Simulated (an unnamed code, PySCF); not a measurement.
# Timings for C7H7ClO: r²SCAN, CCSD(T) and more

C7H7ClO (SMILES COc1ccc(Cl)cc1) has 16 atoms, and is taken here as neutral and with spin multiplicity 1. A run at the CCSD(T)/def2-SVP level (165 basis functions) needed 3.3 min in the unnamed code, on 2 threads of an Intel Xeon at 2.5 GHz (Skylake/Cascade Lake).

Neighbour distances: C–Cl 1.75 Å, C–O 1.36 to 1.41 Å, C–C 1.39 to 1.41 Å, C–H 1.09 to 1.11 Å. Single points, run with the unnamed code. Each run used 2 threads of an Intel Xeon at 2.5 GHz (Skylake/Cascade Lake).

| Method | Basis | Energy (hartree) | Correlation energy (hartree) | Wall time | Notes |
| --- | --- | --- | --- | --- | --- |
| MP2 | def2-TZVPP (388 functions) | −805.17656 | −1.53852 | 70 s | 13 frozen orbitals |
| CCSD(T) | def2-SVP (165 functions) | −804.43876 | −1.34351 | 3.3 min | 13 frozen orbitals |

No cost ratio is given, since the runs differ in settings.

Another geometry was used too. Neighbour distances: C–Cl 1.73 Å, C–O 1.36 to 1.41 Å, C–C 1.38 to 1.40 Å, C–H 1.08 to 1.09 Å. TDDFT calculation with polarisability, computed with PySCF 2.14.0 (with in-house routines). Settings: def2-SVPD (246 functions); density fitting; PBE0 (6 singlets and 2 triplets). Result: lowest singlet excitation 4.91 eV, HOMO–LUMO gap 5.91 eV.

Neighbour distances: C–Cl 1.73 Å, C–O 1.36 to 1.41 Å, C–C 1.38 to 1.40 Å, C–H 1.08 to 1.09 Å. Single point, run with the unnamed code. Settings: def2-SVP (165 functions); no search from other starts. r²SCAN-D4 took 9.3 s on 2 threads of an Intel Xeon at 2.5 GHz (Skylake/Cascade Lake). Result: energy −805.74905 hartree, HOMO–LUMO gap 4.35 eV.

The CCSD(T)/def2-SVP run was launched with `dft run input.yaml --threads 2 --pin off --max-ram 5220MiB --events-out events.jsonl --progress --plain --runs-dir runs`.

Each time is the wall time of a single run on a shared host, where other jobs can slow it. The times of the unnamed code are those of a development build of December 2026. Unless noted, its times include a search for a lower state from other starts. The results hold for the settings shown, and need not be converged.
